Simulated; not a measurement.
# What PBE and CCSD(T) cost for C2H6Be2F2

C2H6Be2F2 has 12 atoms, and is taken here as neutral and with spin multiplicity 1. A run at the CCSD(T)/def2-TZVP level (198 basis functions) took 1.9 min, on 4 threads of an Arm Neoverse V1, building on an earlier run. Every run below took under five minutes.

Neighbour distances: Be–F 1.60 Å, Be–C 1.68 Å, Be–Be 2.29 Å, C–H 1.10 to 1.11 Å. Single points, run with an electronic-structure code. Settings: no search from other starts. Each run used 4 threads of an Arm Neoverse V1.

| Method | Basis | Energy (hartree) | Correlation energy (hartree) | HOMO–LUMO gap (eV) | Wall time | Notes |
| --- | --- | --- | --- | --- | --- | --- |
| LDA | def2-TZVP (198 functions) | −306.87545 | – | 6.18 | 1.3 s | started from an earlier run |
| PBE-D4 | def2-TZVP (198 functions) | −308.96490 | – | 6.13 | 1.7 s | started from an earlier run |
| r²SCAN-D4 | def2-TZVP (198 functions) | −309.18648 | – | 6.99 | 3.7 s | started from an earlier run; also forces |
| HF | 6-31G (66 functions) | −307.54000 | – | 15.38 | 0.30 s |  |
| PBE0-D4 | def2-TZVP (198 functions) | −308.99364 | – | 8.16 | 2.2 s | started from an earlier run |
| r²SCANh-D4 | def2-TZVP (198 functions) | −309.17330 | – | 7.68 | 3.8 s | started from an earlier run |
| ωB97M-V | def2-TZVP (198 functions) | −309.22468 | – | 11.30 | 7.5 s | started from an earlier run |
| B2PLYP | def2-TZVP (198 functions) | −309.13200 | – | – | 4.3 s | 4 frozen orbitals; started from an earlier run |
| RPA@PBE | def2-TZVP (198 functions) | −309.27791 | −1.61253 | – | 4.1 s | 4 frozen orbitals; started from an earlier run |
| CCSD(T) | def2-TZVP (198 functions) | −308.78933 | −1.07302 | – | 1.9 min | 4 frozen orbitals; started from an earlier run |

No ratio to PBE-D4/def2-TZVP is drawn for the higher levels, because of different settings or a start from an earlier run.

The CCSD(T)/def2-TZVP run was launched with `dft run in.yaml --threads 4 --pin off --events-out ev --progress --plain --max-ram 3916MiB`.

Times are wall-clock times, each measured once on a shared host, where other jobs can slow it. The program was a development build of December 2026, and later builds may differ in speed. The results hold for the settings shown, and need not be converged.
